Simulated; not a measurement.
The cost of calculations on CH2ClF2NSi

CH2ClF2NSi has 8 atoms, and is taken here as neutral and with spin multiplicity 3, which need not be its ground state. A run at the PBE0-D4/def2-SVPD level (153 basis functions) finished in 13 s, on 4 threads of an Arm Neoverse V2. Every run below took under a minute.

Neighbour distances include: Si–Cl 1.78 Å, Si–F 1.76 Å, Si–N 1.69 Å, C–F 1.49 Å. No bond of normal length joins CHClF2NSi and H, which come within 1.79 Å. The geometry need not be a minimum. Single point, run with an electronic-structure code. Settings: def2-SVPD (153 functions); restricted open-shell. PBE0-D4 took 13 s on 4 threads of an Arm Neoverse V2. Result: energy −1042.29975 hartree.

Another geometry was used too. Neighbour distances include: Si–Cl 2.04 Å, Si–F 1.56 Å, Si–N 1.98 Å, C–F 1.15 Å. The geometry need not be a minimum. Single point with forces, run with an electronic-structure code. Settings: def2-SVPD (153 functions); unrestricted. r²SCAN0 took 17 s on 4 threads of an Arm Neoverse V2. Result: energy −1042.63700 hartree, dipole 0.59 D.

The PBE0-D4 run was launched with:
    dft run in.yaml --threads 4 --pin off --events-out ev --progress --plain --max-ram 10444MiB

Times are wall-clock times, each measured once on a shared host, where other jobs can slow it. The times of the program are those of a development build of December 2026. Unless noted, its times include a search for a lower state from other starts. Results belong to these settings; their convergence is not shown here.
